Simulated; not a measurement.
# C3H5F2N: results and run times by method

C3H5F2N (SMILES C=NC(C)(F)F) has 11 atoms, and is taken here as neutral and with spin multiplicity 1. A run at the CCSD(T)/def2-TZVPP level (256 basis functions) took 2.5 min, on 4 threads of an Intel Xeon Platinum 8259CL (Cascade Lake). Every run below took under five minutes.

Neighbour distances: C–F 1.36 to 1.37 Å, C–N 1.26 to 1.43 Å, C–C 1.50 Å, C–H 1.09 Å. Single points, computed with an electronic-structure code. Hardware for each run: 4 threads of an Intel Xeon Platinum 8259CL (Cascade Lake).

| Method | Basis | Energy (hartree) | Correlation energy (hartree) | HOMO–LUMO gap (eV) | Dipole (D) | Wall time | Notes |
| --- | --- | --- | --- | --- | --- | --- | --- |
| PBE-D4 | def2-TZVPP (256 functions) | −371.50727 | – | 4.50 | 2.13 | 2.5 s | also forces |
| r²SCAN-D4 | def2-TZVPP (256 functions) | −371.72848 | – | 5.06 | 2.23 | 3.9 s | also forces |
| B3LYP-D4 | def2-TZVPP (256 functions) | −371.92387 | – | 6.69 | 2.30 | 4.3 s | also forces |
| PBE0-D4 | def2-TZVPP (256 functions) | −371.51894 | – | 7.20 | – | 2.8 s |  |
| ωB97X-V | def2-TZVPP (256 functions) | −371.79238 | – | 12.05 | – | 7.0 s |  |
| B2PLYP | def2-TZVPP (256 functions) | −371.65461 | – | – | – | 6.5 s | 6 frozen orbitals |
| MP2 | def2-QZVPP (492 functions) | −371.28559 | −1.28327 | – | – | 24 s | 6 frozen orbitals |
| CCSD(T) | def2-TZVPP (256 functions) | −371.24972 | −1.26366 | – | – | 2.5 min | 6 frozen orbitals |

At the same numerical settings on the same kind of machine, r²SCAN-D4/def2-TZVPP took about 1.6 times as long as PBE-D4/def2-TZVPP, and B3LYP-D4/def2-TZVPP about 1.7 times. No ratio to PBE-D4/def2-TZVPP is drawn for the other higher levels, since the runs differ in settings.

The CCSD(T)/def2-TZVPP run was launched with `dft run in.yaml --threads 4 --pin off --events-out ev --progress --plain --max-ram 10444MiB`.

Times are wall-clock times, each measured once on a shared host, where other jobs can slow it. The times of the program are those of a development build of December 2026. Unless noted, its times include a search for a lower state from other starts. Results belong to these settings; their convergence is not shown here.
